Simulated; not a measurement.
# CH4BClO2: results and run times by method

CH4BClO2 (SMILES COB(O)Cl) has 9 atoms, and is taken here as neutral and with spin multiplicity 1. A run at the CCSD(T)/def2-QZVPP level (418 basis functions) finished in 15 s, on one NVIDIA H100 GPU and 2 threads of an AMD EPYC 7R13 (Zen 3). Every run below took under a minute.

Neighbour distances include: B–Cl 1.77 Å, C–O 1.41 Å, B–O 1.35 Å, O–H 0.96 Å. Single points, run with an electronic-structure code.

| Method | Basis | Energy (hartree) | Correlation energy (hartree) | HOMO–LUMO gap (eV) | Dipole (D) | Wall time | Hardware | Notes |
| --- | --- | --- | --- | --- | --- | --- | --- | --- |
| PBE-D4 | def2-TZVPP (222 functions) | −675.82088 | – | 7.27 | 2.44 | 3.5 s | 2 threads, AMD EPYC 7R13 (Zen 3) | also forces |
| r²SCAN-D4 | def2-TZVPP (222 functions) | −676.11650 | – | 8.20 | 2.50 | 6.0 s | 2 threads, AMD EPYC 7R13 (Zen 3) | also forces |
| B3LYP-D4 | def2-TZVPP (222 functions) | −676.29148 | – | 9.07 | 2.49 | 5.5 s | 2 threads, AMD EPYC 7R13 (Zen 3) | also forces |
| PBE0-D4 | def2-TZVPP (222 functions) | −675.86911 | – | 9.69 | – | 4.2 s | 2 threads, AMD EPYC 7R13 (Zen 3) |  |
| ωB97M-V | def2-TZVPP (222 functions) | −676.16280 | – | 13.40 | 2.49 | 12 s | 2 threads, AMD EPYC 7R13 (Zen 3) | also forces |
| B2PLYP | def2-TZVPP (222 functions) | −675.97335 | – | – | – | 7.0 s | 2 threads, AMD EPYC 7R13 (Zen 3) | 9 frozen orbitals |
| CCSD(T) | def2-TZVPP (222 functions) | −675.36292 | −1.00207 | – | – | 3.2 s | 1 × NVIDIA H100 + 2 threads, AMD EPYC 7R13 (Zen 3) | 9 frozen orbitals |
| CCSD(T) | def2-QZVPP (418 functions) | −675.45819 | −1.07437 | – | – | 15 s | 1 × NVIDIA H100 + 2 threads, AMD EPYC 7R13 (Zen 3) | 9 frozen orbitals |

No ratio to PBE-D4/def2-TZVPP is drawn for the higher levels, because of different hardware or settings or possibly different loads on the hosts.

Neighbour distances at the start include: B–Cl 1.75 Å, C–O 1.41 Å, B–O 1.34 Å, O–H 0.96 Å. Geometry optimisation, computed with an electronic-structure code. Settings: def2-TZVP (185 functions). PBE0-D4 took 16 s on one NVIDIA H100 GPU and 2 threads of an AMD EPYC 7R13 (Zen 3). Result: energy −675.86657 hartree, dipole 2.53 D.

The CCSD(T)/def2-QZVPP run was launched with `dft run in.yaml --threads 2 --pin off --events-out ev --progress --plain --max-ram 22528MiB --backend cuda --devices 0, --max-vram 18GiB`.

Each time is the wall time of a single run on a host shared with other jobs, which makes it rough. Other jobs may have used the GPU too. The times of the program are those of a development build of December 2026. Unless noted, its times include a search for a lower state from other starts. Results belong to these settings; their convergence is not shown here.
